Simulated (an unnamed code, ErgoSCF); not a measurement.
# Timings for SbHF2: PBE, MP2 and more

SbHF2 (SMILES [F][SbH][F]) has 4 atoms, and is taken here as neutral and with spin multiplicity 1. A run at the MP2/x2c-SVPall level (69 basis functions) finished in 1.2 s in the unnamed code, on 1 thread of an Intel Xeon Platinum 8559C (Emerald Rapids). Every run below took under a minute.

Neighbour distances: Sb–F 1.98 Å, Sb–H 1.69 Å. Single points, computed with ErgoSCF 3.8.
- PBE (STO-3G, 38 functions): 11 s on 1 thread of an Arm Neoverse V2; energy −6449.97686 hartree, dipole 0.50 D
- HF (3-21G, 51 functions): 7.8 s on 1 thread of an Arm Neoverse V2; energy −6484.06573 hartree, dipole 4.71 D
- HFLYP (3-21G, 51 functions): 24 s on 1 thread of an Intel Xeon at 2.5 GHz (Skylake/Cascade Lake); energy −6487.36383 hartree, dipole 4.82 D
- PBE0 (STO-3G, 38 functions): 12 s on 1 thread of an Intel Xeon at 2.5 GHz (Skylake/Cascade Lake); energy −6450.34149 hartree, dipole 0.86 D

No ratio to PBE/STO-3G is drawn for HFLYP/3-21G or PBE0/STO-3G, since the runs differ in hardware and settings.

Another geometry was used too. Neighbour distances: Sb–F 1.94 Å, Sb–H 1.69 Å. Single point, computed with the unnamed code. Settings: x2c-SVPall (69 functions). MP2 (20 frozen orbitals) took 1.2 s on 1 thread of an Intel Xeon Platinum 8559C (Emerald Rapids). Result: energy −6677.35647 hartree, correlation energy −0.49087 hartree.

The MP2/x2c-SVPall run was launched with `dft run run.yaml --threads 1 --pin off --max-ram 2610MiB --events-out events.jsonl --progress --plain --runs-dir runs`.

Times are wall-clock times, each measured once on a shared host, where other jobs can slow it. The times of the unnamed code are those of a development build of December 2026. Unless noted, its times include a search for a lower state from other starts. The results hold for the settings shown, and need not be converged.
